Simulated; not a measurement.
What PBE and CCSDT(Q) cost for Ge2NH

Ge2NH has 4 atoms, and is taken here as neutral and with spin multiplicity 3, which need not be its ground state. A run at the CCSDT(Q)/STO-3G level (42 basis functions) took 28 s, on 1 thread of an Arm Neoverse V2. Every run below took under a minute.

Neighbour distances: Ge–Ge 2.45 Å, Ge–N 1.65 Å, Ge–H 1.59 Å. Single points, run with an electronic-structure code. Each run used 1 thread of an Arm Neoverse V2.

Method    Basis                   Energy (hartree)  Correlation energy (hartree)  Wall time  Notes
LDA       cc-pVDZ (73 functions)  −4202.38150       –                             5.0 s      unrestricted
PBE       cc-pVDZ (73 functions)  −4208.46407       –                             8.5 s      unrestricted
r²SCAN    cc-pVDZ (73 functions)  −4209.09642       –                             25 s       unrestricted
HF        cc-pVDZ (73 functions)  −4205.56513       –                             22 s       unrestricted
B3LYP     cc-pVDZ (73 functions)  −4209.23665       –                             13 s       unrestricted
PBE0      cc-pVDZ (73 functions)  −4208.55450       –                             15 s       unrestricted
ωB97M-V   cc-pVDZ (73 functions)  −4208.89073       –                             52 s       unrestricted
B2PLYP    cc-pVDZ (73 functions)  −4208.25387       –                             22 s       29 frozen orbitals; unrestricted
RPA@PBE   cc-pVDZ (73 functions)  −4206.02500       −0.54709                      13 s       29 frozen orbitals; unrestricted
CCSDT(Q)  STO-3G (42 functions)   −4157.84051       −0.22862                      28 s       29 frozen orbitals; restricted open-shell

No ratio to PBE/cc-pVDZ is drawn for the higher levels, because of different settings or searches for a lower state. Some correlated runs don't start from the lowest Hartree–Fock determinant. ⟨S²⟩ of the unrestricted determinant reaches 2.38, against 2.00 for a pure spin state. The T1 diagnostic reaches 0.046, so coupled cluster is less dependable here than usual.

The CCSDT(Q)/STO-3G run was launched with:
    dft run in.yaml --threads 1 --pin off --events-out ev --progress --plain --max-ram 2393MiB

Each time is the wall time of a single run on a shared host, where other jobs can slow it. The times of the program are those of a development build of December 2026. Unless noted, its times include a search for a lower state from other starts. Results belong to these settings; their convergence is not shown here.
